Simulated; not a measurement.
# Rb7 at 2 levels of theory: results, times and hardware

The system is a slab of composition Rb7. A run at the r²SCAN level (7 atoms, 10×10×1 k mesh) finished in 2.1 min, on 4 threads of an AMD EPYC (Zen 3). Every run below took under five minutes.

Starting cell: 7 atoms, edges of 5.590, 4.841 and 43.716 Å, angles of 90°, 90° and 54.7°. Relaxation of the atoms, computed with an electronic-structure code. Settings: plane waves to 420 eV with PAW (an earlier set); a 10×10×1 k mesh; no spin polarisation. PBEsol took 2.0 min on 4 threads of an AMD EPYC (Zen 3). Result: no gap.

Another structure of this composition: 7 atoms, edges of 5.728, 4.961 and 44.302 Å, angles of 90°, 90° and 54.7°. Single point with forces, run with an electronic-structure code. Settings: plane waves to 500 eV with PAW (an earlier set); a 10×10×1 k mesh; no spin polarisation. r²SCAN took 2.1 min on 4 threads of an AMD EPYC (Zen 3). Result: no gap, largest force 0.009 eV/Å.

The r²SCAN run was launched with `dft run input.yaml --threads 4 --pin off --max-ram 10240MiB --backend cpu --events-out ev --progress --plain --runs-dir out`.

Each time is the wall time of a single run on a shared host, where other jobs can slow it. The program was a development build of December 2026, and later builds may differ in speed. The results hold for the settings shown, and need not be converged.
